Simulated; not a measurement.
How long does CCSD(T) take for AlSnSi2H4?

AlSnSi2H4 has 8 atoms, and is taken here with a charge of +1 and with spin multiplicity 1. A run at the CCSD(T)/def2-SVP level (100 basis functions) needed 6.9 s, on 2 threads of an Arm Neoverse V2. Every run below took under a minute.

Neighbour distances: Sn–Si 2.53 Å, Al–Si 2.35 to 2.47 Å, Si–H 1.49 to 1.60 Å. Single points, computed with an electronic-structure code. Settings: core potential. Each run used 2 threads of an Arm Neoverse V2.

Method   Basis                       Energy (hartree)  Correlation energy (hartree)  HOMO–LUMO gap (eV)  Wall time  Notes
PBE0     def2-TZVPD (221 functions)  −1037.51655       –                             3.04                12 s       also forces
MP2      def2-TZVPP (232 functions)  −1035.82049       −0.59966                      –                   9.6 s      19 frozen orbitals
CCSD(T)  def2-SVP (100 functions)    −1035.32705       −0.40264                      –                   6.9 s      19 frozen orbitals

No ratio to PBE0/def2-TZVPD is drawn for MP2/def2-TZVPP or CCSD(T)/def2-SVP, since the runs differ in settings.

The CCSD(T)/def2-SVP run was launched with:
    dft run input.yaml --threads 2 --pin off --max-ram 4350MiB --events-out events.jsonl --progress --plain --runs-dir runs

Times are wall-clock times, each measured once on a host shared with other jobs, which makes it rough. The times of the program are those of a development build of December 2026. Unless noted, its times include a search for a lower state from other starts. Results belong to these settings; their convergence is not shown here.
